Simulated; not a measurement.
# GaH2 at 12 levels of theory: results, times and hardware

GaH2 has 3 atoms, and is taken here with a charge of −1 and with spin multiplicity 1. A run at the CCSDT(Q)/aug-cc-pVDZ level (54 basis functions) needed 5.5 s, on 1 thread of an Arm Neoverse V1.

Neighbour distances: Ga–H 1.59 Å. Single points, computed with an electronic-structure code. Each one ran with 1 thread of an Arm Neoverse V1.

| Method | Basis | Energy (hartree) | Correlation energy (hartree) | Wall time | Notes |
| --- | --- | --- | --- | --- | --- |
| PBE | aug-cc-pVDZ (54 functions) | −1925.68240 | – | 12 s | unrestricted |
| r²SCAN | aug-cc-pVDZ (54 functions) | −1925.96432 | – | 24 s | unrestricted |
| HF | aug-cc-pVDZ (54 functions) | −1924.32565 | – | 2.1 s | unrestricted |
| B3LYP | aug-cc-pVDZ (54 functions) | −1926.03988 | – | 13 s | unrestricted |
| PBE0 | aug-cc-pVDZ (54 functions) | −1925.72271 | – | 6.5 s | unrestricted |
| ωB97M-V | aug-cc-pVDZ (54 functions) | −1925.86507 | – | 14 s | unrestricted |
| B2PLYP | aug-cc-pVDZ (54 functions) | −1925.55492 | – | 7.0 s | 14 frozen orbitals; unrestricted |
| MP2 | aug-cc-pVDZ (54 functions) | −1924.39796 | −0.07236 | 2.8 s | 14 frozen orbitals; unrestricted; density fitting |
| RPA@PBE | aug-cc-pVDZ (54 functions) | −1924.48118 | −0.18445 | 16 s | 14 frozen orbitals; unrestricted |
| SC-NEVPT2(8,7) | 6-31G (33 functions) | −1924.27341 | – | 5.5 s | also forces |
| CCSD(T) | aug-cc-pVDZ (54 functions) | −1924.42812 | −0.11079 | 1.6 s | 14 frozen orbitals |
| CCSDT(Q) | aug-cc-pVDZ (54 functions) | −1924.42898 | −0.11165 | 5.5 s | 14 frozen orbitals |

At the same numerical settings on the same kind of machine, CCSDT(Q)/aug-cc-pVDZ took about 3.4 times as long as CCSD(T)/aug-cc-pVDZ. The highest filled level lies above zero in at least one run, where the extra charge is then held only by the finite basis. ⟨S²⟩ of the unrestricted determinant reaches 0.68, against 0.00 for a pure spin state. CCSDT(Q)/aug-cc-pVDZ lies 0.86 millihartree below CCSD(T)/aug-cc-pVDZ.

The CCSDT(Q)/aug-cc-pVDZ run was launched with `dft run in.yaml --threads 1 --pin off --events-out ev --progress --plain --max-ram 2393MiB`.

Times are wall-clock times, each measured once on a host shared with other jobs, which makes it rough. The times of the program are those of a development build of December 2026. Unless noted, its times include a search for a lower state from other starts. Results belong to these settings; their convergence is not shown here.
